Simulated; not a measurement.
# ZnSiH3O2 at 2 levels of theory: results, times and hardware

ZnSiH3O2 has 7 atoms, and is taken here as neutral and with spin multiplicity 2. A run at the r²SCAN-D4/def2-SVP level (92 basis functions) took 1.9 s, on 2 threads of an Intel Xeon 6975P-C (Granite Rapids). Every run below took under a minute.

Neighbour distances include: Zn–Si 2.55 Å, Zn–O 2.31 Å, Si–O 1.51 to 1.67 Å, Zn–H 1.60 Å. Single points, computed with an electronic-structure code. Settings: unrestricted. Each one ran with 2 threads of an Intel Xeon 6975P-C (Granite Rapids).

| Method | Basis | Energy (hartree) | Wall time | Notes |
| --- | --- | --- | --- | --- |
| r²SCAN-D4 | def2-SVP (92 functions) | −2220.53701 | 1.9 s | no search from other starts |
| HF | STO-3G (40 functions) | −2192.40443 | 10 s |  |

No ratio is drawn from the two times, since the runs differ in settings. ⟨S²⟩ of the unrestricted determinant reaches 2.18, against 0.75 for a pure spin state.

The r²SCAN-D4/def2-SVP run was launched with `dft run input.yaml --threads 2 --pin off --max-ram 4350MiB --events-out events.jsonl --progress --plain --runs-dir runs`.

Each time is the wall time of a single run on a shared host, where other jobs can slow it. The program was a development build of December 2026, and later builds may differ in speed. Unless noted, its times include a search for a lower state from other starts. Results belong to these settings; their convergence is not shown here.
